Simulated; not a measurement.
BeCN2 at 2 levels of theory: results, times and hardware

The system is a crystal of composition BeCN2. A run at the HSE06 level (4 atoms, 4×4×4 k mesh) needed 4.5 s, on 4 threads of an AMD EPYC 7R43 (Zen 3).

Cell: 4 atoms, space group P-4m2, edges of 2.505, 2.505 and 3.863 Å, angles of 90°, 6.06 Å³ per atom. Single points with forces and stress, run with an electronic-structure code. Settings: plane waves to 420 eV with PAW; no spin polarisation. Each run used 4 threads of an AMD EPYC 7R43 (Zen 3).

Method  k mesh  Gap (eV)  Pressure (GPa)  Largest force (eV/Å)  Wall time  Notes
PBE     8×8×4   2.88      4.5             0.043                 0.90 s     also fields on a grid
HSE06   4×4×4   4.40      −5.1            0.408                 4.5 s

No ratio is drawn from the two times, since the runs differ in settings.

The HSE06 run was launched with:
    dft run input.yaml --threads 4 --pin off --max-ram 3686MiB --backend cpu --events-out ev --progress --plain --runs-dir out

Times are wall-clock times, each measured once on a shared host, where other jobs can slow it. The program was a development build of December 2026, and later builds may differ in speed. Gaps are read on the k mesh, which can miss the band edges. The results hold for the settings shown, and need not be converged.
